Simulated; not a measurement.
# Mn2Ni at 2 levels of theory: results, times and hardware

The system is a crystal of composition Mn2Ni. A run at the r²SCAN level (6 atoms, 6×6×6 k mesh) took 79 s, on 1 thread of an Arm Neoverse V2. Every run below took under five minutes.

Cell: 6 atoms, space group I4/mcm, edges of 4.664 Å, angles of 104.1°, 104.1° and 120.9°, 12.62 Å³ per atom. Single point with forces, stress and populations, run with an electronic-structure code. Settings: plane waves to 420 eV with PAW; a 6×6×6 k mesh; spin-polarised. PBEsol took 26 s on 1 thread of an Arm Neoverse V2. Result: no gap, pressure 2.1 GPa, largest force 0.260 eV/Å, net moment 14.42 μB.

Another cell: 6 atoms, space group I4/mcm, edges of 4.713 Å, angles of 104.3°, 104.3° and 120.4°, 13.06 Å³ per atom. Single point with forces, stress and populations, computed with an electronic-structure code. Settings: plane waves to 500 eV with PAW; a 6×6×6 k mesh; spin-polarised. r²SCAN took 79 s on 1 thread of an Arm Neoverse V2. Result: no gap, pressure 10.8 GPa, largest force 0.083 eV/Å, net moment 16.66 μB.

The r²SCAN run was launched with `dft run input.yaml --threads 1 --pin off --max-ram 2560MiB --backend cpu --events-out ev --progress --plain --runs-dir out`.

Each time is the wall time of a single run on a shared host, where other jobs can slow it. The times of the program are those of a development build of December 2026. Some runs may not have reached the lowest state. The results hold for the settings shown, and need not be converged.
